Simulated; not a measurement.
# GaSi4 at 7 levels of theory: results, times and hardware

GaSi4 has 5 atoms, and is taken here as neutral and with spin multiplicity 2. A run at the CCSD(T)/def2-TZVP level (196 basis functions) took 7.5 min, on 4 threads of an Arm Neoverse V2, building on an earlier run. Every run below took under ten minutes.

Neighbour distances: Ga–Si 2.60 Å, Si–Si 2.30 to 2.41 Å. Single points, computed with an electronic-structure code. Settings: def2-TZVP (196 functions); unrestricted; no search from other starts; started from an earlier run. Hardware for each run: 4 threads of an Arm Neoverse V2.

| Method | Energy (hartree) | Correlation energy (hartree) | Dipole (D) | Wall time | Notes |
| --- | --- | --- | --- | --- | --- |
| PBE-D4 | −3081.96000 | – | – | 4.1 s |  |
| r²SCAN-D4 | −3082.68689 | – | – | 13 s |  |
| B3LYP-D4 | −3082.93405 | – | – | 7.5 s |  |
| BHLYP-D4 | −3082.77087 | – | – | 9.0 s |  |
| PBE0-D4 | −3082.07901 | – | 2.70 | 9.5 s | also forces |
| RPA@PBE | −3079.86999 | −1.03915 | – | 7.5 s | 29 frozen orbitals |
| CCSD(T) | −3079.60594 | −0.69725 | – | 7.5 min | 29 frozen orbitals |

No ratio to PBE-D4 is drawn for the higher levels, because of different settings or a start from an earlier run. ⟨S²⟩ of the unrestricted determinant reaches 0.94, against 0.75 for a pure spin state.

The CCSD(T) run was launched with `dft run in.yaml --threads 4 --pin off --events-out ev --progress --plain --max-ram 4787MiB`.

Times are wall-clock times, each measured once on a host shared with other jobs, which makes it rough. The program was a development build of December 2026, and later builds may differ in speed. Results belong to these settings; their convergence is not shown here.
